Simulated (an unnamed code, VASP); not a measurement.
# The cost of calculations on ScBi

The system is a crystal of composition ScBi. A run at the G₀W₀@PBE level (2 atoms, 4×4×4 k mesh) finished in 26 s in the unnamed code, on one NVIDIA H100 GPU and 1 thread of an AMD EPYC 7R13 (Zen 3).

Cell: 2 atoms, space group F-43m, edges of 4.740 Å, angles of 60°, 37.66 Å³ per atom. Single points, run with the unnamed code. Settings: a 4×4×4 k mesh; no spin polarisation.

| Method | Basis | Gap (eV) | Pressure (GPa) | Wall time | Hardware | Notes |
| --- | --- | --- | --- | --- | --- | --- |
| PBE | PAW, 420 eV | 1.35 | 0.6 | 0.59 s | 4 threads, Arm Neoverse V1 | also forces, stress and fields on a grid |
| PBEsol | PAW, 420 eV | 1.31 | −1.1 | 0.61 s | 4 threads, Arm Neoverse V1 | also forces and stress |
| r²SCAN | PAW, 500 eV | 1.65 | 0.0 | 1.9 s | 4 threads, Intel Xeon Platinum 8375C (Ice Lake) | also forces and stress |
| HF | PAW, 420 eV | 7.06 | 4.3 | 25 s | 2 threads, Intel Xeon 6975P-C (Granite Rapids) | also forces, stress and bands on a path |
| HSE06 | PAW, 420 eV | 1.98 | 0.0 | 9.9 s | 4 threads, Arm Neoverse V1 | also forces and stress |
| PBE0 | PAW, 420 eV | 2.66 | 0.0 | 21 s | 2 threads, Intel Xeon 6975P-C (Granite Rapids) | also forces, stress and bands on a path |
| G₀W₀@HSE06 | PAW, 420 eV | 2.22 | – | 30 s | 1 × NVIDIA H100 + 1 thread, AMD EPYC 7R13 (Zen 3) | 412 empty bands; screening to 180 eV; contour deformation |
| G₀W₀@PBE | PAW, 420 eV | 1.97 | – | 26 s | 1 × NVIDIA H100 + 1 thread, AMD EPYC 7R13 (Zen 3) | 801 empty bands; screening to 260 eV; contour deformation |
| G₀W₀@r²SCAN | PAW, 500 eV | 2.11 | – | 11 s | 1 × NVIDIA H100 + 1 thread, AMD EPYC 7R13 (Zen 3) | 412 empty bands; screening to 180 eV; contour deformation |

With matching settings and hardware, PBE0 took about 0.83 times as long as HF. A ratio under one can come from fewer iterations or a quieter host. No ratio to HF is drawn for the other higher levels, since the runs differ in hardware and settings. The gap is 0.63 eV wider with HSE06 than with PBE. The 2.22 eV of G₀W₀@HSE06 is a quasiparticle gap; its starting point has 1.98 eV.

The cell is the same as above. Single points, computed with VASP 6.6.1. Settings: plane waves to 520 eV with PAW (Bi_d, Sc_sv); a 4×4×4 k mesh; no spin polarisation. Hardware for each run: 1 MPI rank on an Intel Xeon 6975P-C (Granite Rapids).

| Method | Gap (eV) | Pressure (GPa) |
| --- | --- | --- |
| PBE | 1.35 | 0.5 |
| r²SCAN | 1.65 | 0.0 |
| HSE06 | 1.98 | 0.0 |

From PBE to HSE06 the gap goes from 1.35 to 1.98 eV.

Starting cell: 2 atoms, space group F-43m, edges of 4.766 Å, angles of 60°, 38.27 Å³ per atom. Relaxations of cell and atoms, computed with the unnamed code. Settings: a 6×6×6 k mesh; no spin polarisation. Hardware for each run: 2 threads of an Intel Xeon 6975P-C (Granite Rapids).

| Method | Basis | Relaxed volume (Å³/atom) | Gap (eV) | Wall time | Notes |
| --- | --- | --- | --- | --- | --- |
| LDA | PAW, 420 eV | 35.36 | 1.26 | 5.2 s | also fields on a grid |
| r²SCAN | PAW, 500 eV | 37.66 | 1.64 | 7.1 s |  |

No cost ratio is given, since the runs differ in settings.

The r²SCAN (unnamed code, relaxation) run was launched with `dft run input.yaml --threads 2 --pin off --max-ram 2211MiB --backend cpu --events-out ev --progress --plain --runs-dir out`.

Times are wall-clock times, each measured once on a shared host, where other jobs can slow it. Other jobs may have used the GPU too. The times of the unnamed code are those of a development build of December 2026. Gaps are read on the k mesh, which can miss the band edges. Results belong to these settings; their convergence is not shown here.
